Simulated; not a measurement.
# Cu2Br: results and run times by method

Cu2Br has 3 atoms, and is taken here with a charge of −1 and with spin multiplicity 1. A run at the PBE0-D4/def2-TZVPD level (153 basis functions) finished in 3.4 s, on 4 threads of an Arm Neoverse V2, building on an earlier run.

Neighbour distances: Cu–Br 2.40 Å, Cu–Cu 2.38 Å. Single points, run with an electronic-structure code. Settings: def2-TZVPD (153 functions); no search from other starts; started from an earlier run. Each run used 4 threads of an Arm Neoverse V2.
- PBE-D4: 1.8 s; energy −5854.44388 hartree, HOMO–LUMO gap 0.69 eV
- r²SCAN-D4: 4.0 s; energy −5855.26128 hartree, HOMO–LUMO gap 0.82 eV
- PBE0-D4: 3.4 s; energy −5854.51487 hartree, HOMO–LUMO gap 1.87 eV

No ratio to PBE-D4 is drawn for r²SCAN-D4 or PBE0-D4, because of a start from an earlier run. The highest filled level lies above zero in at least one run, where the extra charge is then held only by the finite basis.

The PBE0-D4 run was launched with `dft run in.yaml --threads 4 --pin off --events-out ev --progress --plain --max-ram 3916MiB`.

Each time is the wall time of a single run on a host shared with other jobs, which makes it rough. The times of the program are those of a development build of December 2026. Results belong to these settings; their convergence is not shown here.
